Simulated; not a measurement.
How long does r²SCAN take for BSiNH4F3?

BSiNH4F3 (SMILES [NH3+][B-](F)(F)[SiH+]F) has 10 atoms, and is taken here with a charge of +1 and with spin multiplicity 1. A run at the r²SCAN-D4/def2-SVP level (108 basis functions) needed 2.2 s, on 2 threads of an Intel Xeon Platinum 8375C (Ice Lake). Every run below took under ten seconds.

Neighbour distances include: Si–F 1.60 Å, B–Si 2.07 Å, B–F 1.35 to 1.36 Å, B–N 1.65 Å. Single points, computed with an electronic-structure code. Each run used 2 threads of an Intel Xeon Platinum 8375C (Ice Lake).

Method     Basis                     Energy (hartree)  HOMO–LUMO gap (eV)  Wall time  Notes
r²SCAN-D4  def2-SVP (108 functions)  −670.33635        3.73                2.2 s      no search from other starts
HF         STO-3G (38 functions)     −660.11140        –                   0.28 s

No cost ratio is given, since the runs differ in settings.

The r²SCAN-D4/def2-SVP run was launched with:
    dft run input.yaml --threads 2 --pin off --max-ram 4350MiB --events-out events.jsonl --progress --plain --runs-dir runs

Times are wall-clock times, each measured once on a shared host, where other jobs can slow it. The program was a development build of December 2026, and later builds may differ in speed. Unless noted, its times include a search for a lower state from other starts. The results hold for the settings shown, and need not be converged.
